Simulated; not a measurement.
# C4H3F3Se: results and run times by method

C4H3F3Se (SMILES FC1=C[Se]C(F)(F)C1) has 11 atoms, and is taken here as neutral and with spin multiplicity 1. A run at the CCSD(T)/def2-SVP level (145 basis functions) finished in 54 s, on 4 threads of an Arm Neoverse V1. Every run below took under a minute.

Neighbour distances: C–Se 1.91 to 2.02 Å, C–F 1.34 to 1.36 Å, C–C 1.35 to 1.53 Å, C–H 1.10 to 1.11 Å. Single points, run with an electronic-structure code. Each run used 4 threads of an Arm Neoverse V1.
- MP2 (def2-TZVPP, 307 functions; 16 frozen orbitals): 11 s; energy −2853.17137 hartree, correlation energy −1.64797 hartree
- CCSD(T) (def2-SVP, 145 functions; 16 frozen orbitals): 54 s; energy −2852.05327 hartree, correlation energy −1.37924 hartree

No cost ratio is given, since the runs differ in settings.

Another geometry was used too. Neighbour distances: C–Se 1.89 to 2.00 Å, C–F 1.34 to 1.35 Å, C–C 1.33 to 1.52 Å, C–H 1.08 to 1.09 Å. Single point, run with an electronic-structure code. Settings: def2-SVP (145 functions); no search from other starts. r²SCAN-D4 took 2.2 s on 4 threads of an Arm Neoverse V1. Result: energy −2854.42500 hartree.

The CCSD(T)/def2-SVP run was launched with `dft run input.yaml --threads 4 --pin off --max-ram 7830MiB --events-out events.jsonl --progress --plain --runs-dir runs`.

Times are wall-clock times, each measured once on a shared host, where other jobs can slow it. The program was a development build of December 2026, and later builds may differ in speed. Unless noted, its times include a search for a lower state from other starts. Results belong to these settings; their convergence is not shown here.
